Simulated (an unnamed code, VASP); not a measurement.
# The cost of calculations on ReTe2

The system is a crystal of composition ReTe2. A relaxation of cell and atoms at the r²SCAN level (3 atoms, 6×6×2 k mesh) finished in 49 s in the unnamed code, on 1 thread of an Intel Xeon 6975P-C (Granite Rapids).

Starting cell: 3 atoms, space group P-6m2, edges of 3.544, 3.544 and 17.440 Å, angles of 90°, 90° and 120°, 63.25 Å³ per atom. Relaxation of cell and atoms, computed with the unnamed code. Settings: plane waves to 500 eV with PAW; a 6×6×2 k mesh; no spin polarisation. r²SCAN took 49 s on 1 thread of an Intel Xeon 6975P-C (Granite Rapids). Result: relaxed volume 68.41 Å³/atom, no gap.

Another cell: 3 atoms, space group P-6m2, edges of 3.450, 3.450 and 17.436 Å, angles of 90°, 90° and 120°, 59.91 Å³ per atom. Single point with forces and stress, run with VASP 6.6.1. Settings: plane waves to 520 eV with PAW (Re, Te); a 6×6×1 k mesh; no spin polarisation; LDA. Result: no gap, largest force 0.053 eV/Å.

The r²SCAN run was launched with `dft run input.yaml --threads 1 --pin off --max-ram 2560MiB --backend cpu --events-out ev --progress --plain --runs-dir out`.

Each time is the wall time of a single run on a host shared with other jobs, which makes it rough. The times of the unnamed code are those of a development build of December 2026. Results belong to these settings; their convergence is not shown here.
